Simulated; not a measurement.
# AlSi2H3F2: results and run times by method

AlSi2H3F2 (SMILES [F][AlH][SiH]=[SiH]F) has 8 atoms, and is taken here as neutral and with spin multiplicity 1. A run at the CCSD(T)/def2-SVP level (97 basis functions) finished in 8.7 s, on 1 thread of an Intel Xeon 6975P-C (Granite Rapids).

Neighbour distances include: Si–Si 2.23 Å, Al–Si 2.45 Å, Si–F 1.64 Å, Al–F 1.69 Å. Single points, computed with an electronic-structure code. Hardware for each run: 1 thread of an Intel Xeon 6975P-C (Granite Rapids).

| Method | Basis | Energy (hartree) | Correlation energy (hartree) | Wall time | Notes |
| --- | --- | --- | --- | --- | --- |
| MP2 | def2-TZVPP (230 functions) | −1021.41377 | −0.81407 | 8.4 s | 17 frozen orbitals |
| CCSD(T) | def2-SVP (97 functions) | −1020.72693 | −0.68147 | 8.7 s | 17 frozen orbitals |

No cost ratio is given, since the runs differ in settings.

The CCSD(T)/def2-SVP run was launched with `dft run input.yaml --threads 1 --pin off --max-ram 2610MiB --events-out events.jsonl --progress --plain --runs-dir runs`.

Times are wall-clock times, each measured once on a host shared with other jobs, which makes it rough. The program was a development build of December 2026, and later builds may differ in speed. Unless noted, its times include a search for a lower state from other starts. The results hold for the settings shown, and need not be converged.
